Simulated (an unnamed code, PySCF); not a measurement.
# How long does CCSD(T) take for C5H4N2S?

C5H4N2S (SMILES Cc1csnc1C#N) has 12 atoms, and is taken here as neutral and with spin multiplicity 1. A run at the CCSD(T)/def2-SVP level (136 basis functions) took 26 s in the unnamed code, on 4 threads of an Arm Neoverse V1.

Neighbour distances include: N–S 1.65 Å, C–S 1.72 Å, C–N 1.16 to 1.33 Å, C–C 1.38 to 1.49 Å. Single points, run with the unnamed code. Each one ran with 4 threads of an Arm Neoverse V1.

| Method | Basis | Energy (hartree) | Correlation energy (hartree) | Wall time | Notes |
| --- | --- | --- | --- | --- | --- |
| MP2 | def2-TZVPP (315 functions) | −699.54063 | −1.35483 | 11 s | 12 frozen orbitals |
| CCSD(T) | def2-SVP (136 functions) | −698.88959 | −1.19086 | 26 s | 12 frozen orbitals |

No ratio is drawn from the two times, since the runs differ in settings.

Another geometry was used too. Neighbour distances include: N–S 1.62 Å, C–S 1.72 Å, C–N 1.15 to 1.32 Å, C–C 1.37 to 1.49 Å. NMR calculation, run with PySCF 2.14.0 (with in-house routines). Settings: pcSseg-1 (163 functions); density fitting; continuum solvent, methanol; WP04. Result: mean C shielding 56.3 ppm, mean H shielding 27.77 ppm, HOMO–LUMO gap 4.92 eV.

Neighbour distances include: N–S 1.62 Å, C–S 1.72 Å, C–N 1.15 to 1.32 Å, C–C 1.37 to 1.49 Å. Single point, run with the unnamed code. Settings: def2-SVP (136 functions); no search from other starts. r²SCAN-D4 took 2.2 s on 4 threads of an Arm Neoverse V1. Result: energy −700.05439 hartree.

The CCSD(T)/def2-SVP run was launched with `dft run input.yaml --threads 4 --pin off --max-ram 7830MiB --events-out events.jsonl --progress --plain --runs-dir runs`.

Times are wall-clock times, each measured once on a host shared with other jobs, which makes it rough. The unnamed code was a development build of December 2026, and later builds may differ in speed. Unless noted, its times include a search for a lower state from other starts. Results belong to these settings; their convergence is not shown here.
